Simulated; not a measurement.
# H2S4: results and run times by method

H2S4 has 6 atoms, and is taken here with a charge of +1 and with spin multiplicity 2. A run at the CCSD(T)/def2-TZVPP level (196 basis functions) took 11 min, on 4 threads of an Intel Xeon at 2.5 GHz, building on an earlier run.

Neighbour distances: S–S 2.07 Å, S–H 1.36 Å. Single points, run with an electronic-structure code. Settings: unrestricted; no search from other starts; started from an earlier run. Hardware for each run: 4 threads of an Intel Xeon at 2.5 GHz.
- PBE-D4 (def2-TZVP, 160 functions): 5.5 s; energy −1593.05229 hartree
- r²SCAN-D4 (def2-TZVP, 160 functions): 10 s; energy −1593.60451 hartree
- PBE0-D4 (def2-TZVP, 160 functions): 17 s; energy −1593.15564 hartree
- CCSD(T) (def2-TZVPP, 196 functions; 20 frozen orbitals): 11 min; energy −1591.79491 hartree, correlation energy −0.77586 hartree

No ratio to PBE-D4/def2-TZVP is drawn for r²SCAN-D4/def2-TZVP, PBE0-D4/def2-TZVP or CCSD(T)/def2-TZVPP, because of different settings or a start from an earlier run. The T1 diagnostic reaches 0.057, so coupled cluster is less dependable here than usual.

The CCSD(T)/def2-TZVPP run was launched with `dft run in.yaml --threads 4 --pin off --events-out ev --progress --plain --max-ram 3916MiB`.

Each time is the wall time of a single run on a host shared with other jobs, which makes it rough. The program was a development build of December 2026, and later builds may differ in speed. The results hold for the settings shown, and need not be converged.
